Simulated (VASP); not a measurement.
# How long does PBE0 take for Zr2Ti2As2?

The system is a supercell of composition Zr2Ti2As2. A run at the PBE0 level (6 atoms, 3×3×2 k mesh) finished in 25 min in VASP, with 4 MPI ranks on an Intel Xeon Platinum 8375C (Ice Lake).

Cell: 6 atoms, edges of 3.744, 3.771 and 7.686 Å, angles of 76.2°, 76° and 91.6°, 16.97 Å³ per atom. Single point with forces, stress and populations, computed with VASP 6.6.1. Settings: plane waves to 400 eV with PAW (As, Ti_sv, Zr_sv); a 3×3×2 k mesh; spin-polarised. PBE0 took 25 min with 4 MPI ranks on an Intel Xeon Platinum 8375C (Ice Lake). Result: no gap, pressure 10.4 GPa, largest force 2.868 eV/Å.

The forces show that the atoms are well away from equilibrium. The time of PBE0 includes a first step with PBE, which took 27 s.

Another structure of this composition: 6 atoms, edges of 3.786, 3.782 and 7.849 Å, angles of 76.6°, 76° and 89.8°, 17.65 Å³ per atom. Single point with forces, stress and fields on a grid, computed with VASP 6.6.1. Settings: plane waves to 400 eV with PAW (As, Ti_sv, Zr_sv); a 5×5×3 shifted k mesh; no spin polarisation. revPBE took 2.2 min with 1 MPI rank on an AMD EPYC 7R43 (Zen 3). Result: no gap, pressure 13.0 GPa, largest force 3.681 eV/Å.

The forces show that the atoms are well away from equilibrium.

Each step of the PBE0 run was launched with `mpirun -np 4 vasp_std > vasp.out`.

Each time is the wall time of a single run on a host shared with other jobs, which makes it rough. The 3×3×2 mesh is coarse, and a denser one would cost more. The results hold for the settings shown, and need not be converged.
